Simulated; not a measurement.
# What r²SCAN and CCSD(T) cost for C5H10Si2

C5H10Si2 has 17 atoms, and is taken here as neutral and with spin multiplicity 1. A run at the CCSD(T)/def2-SVP level (156 basis functions) needed 34 s, on 4 threads of an Arm Neoverse V2. Every run below took under a minute.

Neighbour distances include: Si–Si 2.63 Å, Si–C 1.83 to 1.91 Å, C–C 1.22 to 1.45 Å, Si–H 1.49 to 1.50 Å. Single points, run with an electronic-structure code. Each one ran with 4 threads of an Arm Neoverse V2.

| Method | Basis | Energy (hartree) | Correlation energy (hartree) | Wall time | Notes |
| --- | --- | --- | --- | --- | --- |
| MP2 | def2-TZVPP (379 functions) | −774.14684 | −1.05829 | 12 s | 15 frozen orbitals |
| CCSD(T) | def2-SVP (156 functions) | −773.63856 | −0.97248 | 34 s | 15 frozen orbitals |

No ratio is drawn from the two times, since the runs differ in settings.

Another geometry was used too. Neighbour distances include: Si–Si 2.77 Å, Si–C 1.84 to 1.92 Å, C–C 1.21 to 1.45 Å, Si–H 1.46 to 1.47 Å. Single point, run with an electronic-structure code. Settings: def2-SVP (156 functions); no search from other starts. r²SCAN-D4 took 2.3 s on 4 threads of an Arm Neoverse V2. Result: energy −774.99025 hartree.

The CCSD(T)/def2-SVP run was launched with `dft run input.yaml --threads 4 --pin off --max-ram 7830MiB --events-out events.jsonl --progress --plain --runs-dir runs`.

Times are wall-clock times, each measured once on a host shared with other jobs, which makes it rough. The times of the program are those of a development build of December 2026. Unless noted, its times include a search for a lower state from other starts. The results hold for the settings shown, and need not be converged.
